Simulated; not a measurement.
# CH3BeFO at 2 levels of theory: results, times and hardware

CH3BeFO (SMILES [OH][Be][CH2]F) has 7 atoms, and is taken here as neutral and with spin multiplicity 1. A run at the r²SCAN-D4/def2-SVP level (66 basis functions) needed 1.2 s, on 1 thread of an Arm Neoverse V2. Every run below took under ten seconds.

Neighbour distances include: C–F 1.41 Å, Be–O 1.36 Å, Be–C 1.76 Å, O–H 0.94 Å. Single points, run with an electronic-structure code. Hardware for each run: 1 thread of an Arm Neoverse V2.
- r²SCAN-D4 (def2-SVP, 66 functions; no search from other starts): 1.2 s; energy −229.46075 hartree
- HF (STO-3G, 23 functions): 0.14 s; energy −225.51279 hartree

No cost ratio is given, since the runs differ in settings.

The r²SCAN-D4/def2-SVP run was launched with `dft run input.yaml --threads 1 --pin off --max-ram 2610MiB --events-out events.jsonl --progress --plain --runs-dir runs`.

Each time is the wall time of a single run on a shared host, where other jobs can slow it. The program was a development build of December 2026, and later builds may differ in speed. Unless noted, its times include a search for a lower state from other starts. The results hold for the settings shown, and need not be converged.
